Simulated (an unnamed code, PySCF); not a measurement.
# C3H5P at 3 levels of theory: results, times and hardware

C3H5P (SMILES C#CPC) has 9 atoms, and is taken here as neutral and with spin multiplicity 1.

Neighbour distances: C–P 1.77 to 1.86 Å, C–C 1.20 Å, P–H 1.41 Å, C–H 1.05 to 1.09 Å. Single points, run with the unnamed code. Each one ran with 2 threads of an Intel Xeon at 2.7 GHz.

| Method | Basis | Energy (hartree) | Wall time | Notes |
| --- | --- | --- | --- | --- |
| r²SCAN-D4 | def2-SVP (85 functions) | −458.30415 | 1.4 s | no search from other starts |
| HF | STO-3G (29 functions) | −451.95854 | 0.21 s |  |

No ratio is drawn from the two times, since the runs differ in settings.

Neighbour distances: C–P 1.77 to 1.86 Å, C–C 1.20 Å, P–H 1.41 Å, C–H 1.05 to 1.09 Å. NMR calculation with field gradients and fields on a grid, computed with PySCF 2.14.0 (with in-house routines). Settings: pcSseg-1 (100 functions); density fitting; PBE0. Result: mean C shielding 121.6 ppm, mean H shielding 29.58 ppm, HOMO–LUMO gap 7.04 eV.

The r²SCAN-D4/def2-SVP run was launched with `dft run input.yaml --threads 2 --pin off --max-ram 4350MiB --events-out events.jsonl --progress --plain --runs-dir runs`.

Each time is the wall time of a single run on a shared host, where other jobs can slow it. The times of the unnamed code are those of a development build of December 2026. Unless noted, its times include a search for a lower state from other starts. Results belong to these settings; their convergence is not shown here.
